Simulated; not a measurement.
# Timings for C28H12N4Ni: PBE, RPA@PBE and more

C28H12N4Ni has 45 atoms, and is taken here as neutral and with spin multiplicity 3, which need not be its ground state. A run at the RPA@PBE/def2-SVP level (539 basis functions) took 22 s, on one NVIDIA H100 GPU and 2 threads of an AMD EPYC 7R13 (Zen 3), building on an earlier run.

Neighbour distances: Ni–N 2.02 to 2.04 Å, C–N 1.38 Å, C–C 1.23 to 1.45 Å, C–H 1.08 to 1.10 Å. Single points, run with an electronic-structure code. Settings: def2-SVP (539 functions); unrestricted; no search from other starts; started from an earlier run. Each one ran with one NVIDIA H100 GPU and 2 threads of an AMD EPYC 7R13 (Zen 3).

| Method | Energy (hartree) | Correlation energy (hartree) | Wall time | Notes |
| --- | --- | --- | --- | --- |
| PBE-D4 | −2798.53227 | – | 12 s | density fitting |
| r²SCAN-D4 | −2799.54461 | – | 14 s | density fitting |
| B3LYP-D4 | −2800.40229 | – | 11 s | density fitting |
| CAM-B3LYP-D4 | −2799.67752 | – | 14 s | density fitting |
| PBE0-D4 | −2798.57816 | – | 16 s | density fitting |
| MP2 | −2795.00861 | −4.37046 | 16 s | 37 frozen orbitals |
| RPA@PBE | −2797.16481 | −6.93926 | 22 s | 37 frozen orbitals |

No ratio to PBE-D4 is drawn for the higher levels, because of different settings or a start from an earlier run. ⟨S²⟩ of the unrestricted determinant reaches 4.73, against 2.00 for a pure spin state.

The RPA@PBE run was launched with `dft run in.yaml --threads 2 --pin off --events-out ev --progress --plain --max-ram 22528MiB --backend cuda --devices 0, --max-vram 18GiB`.

Times are wall-clock times, each measured once on a host shared with other jobs, which makes it rough. Other jobs may have used the GPU too. The program was a development build of December 2026, and later builds may differ in speed. The results hold for the settings shown, and need not be converged.
